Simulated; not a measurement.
Timings for C4H10OSe: r²SCAN, CCSD(T) and more

C4H10OSe (SMILES OCCCC[SeH]) has 16 atoms, and is taken here as neutral and with spin multiplicity 1. A run at the CCSD(T)/def2-SVP level (152 basis functions) needed 50 s, on 4 threads of an Arm Neoverse V1.

Neighbour distances include: C–Se 1.99 Å, C–O 1.42 Å, C–C 1.53 Å, Se–H 1.48 Å. Single points, run with an electronic-structure code. Hardware for each run: 4 threads of an Arm Neoverse V1.

Method   Basis                       Energy (hartree)  Correlation energy (hartree)  Wall time  Notes
MP2      def2-TZVPP (343 functions)  −2633.29837       −1.21797                      11 s       14 frozen orbitals
CCSD(T)  def2-SVP (152 functions)    −2632.61078       −1.09217                      50 s       14 frozen orbitals

No cost ratio is given, since the runs differ in settings.

Another geometry was used too. Neighbour distances include: C–Se 1.98 Å, C–O 1.41 Å, C–C 1.52 to 1.53 Å, Se–H 1.45 Å. Single point, computed with an electronic-structure code. Settings: def2-SVP (152 functions); no search from other starts. r²SCAN-D4 took 2.2 s on 4 threads of an Arm Neoverse V1. Result: energy −2634.60198 hartree.

The CCSD(T)/def2-SVP run was launched with:
    dft run input.yaml --threads 4 --pin off --max-ram 7830MiB --events-out events.jsonl --progress --plain --runs-dir runs

Each time is the wall time of a single run on a host shared with other jobs, which makes it rough. The times of the program are those of a development build of December 2026. Unless noted, its times include a search for a lower state from other starts. Results belong to these settings; their convergence is not shown here.
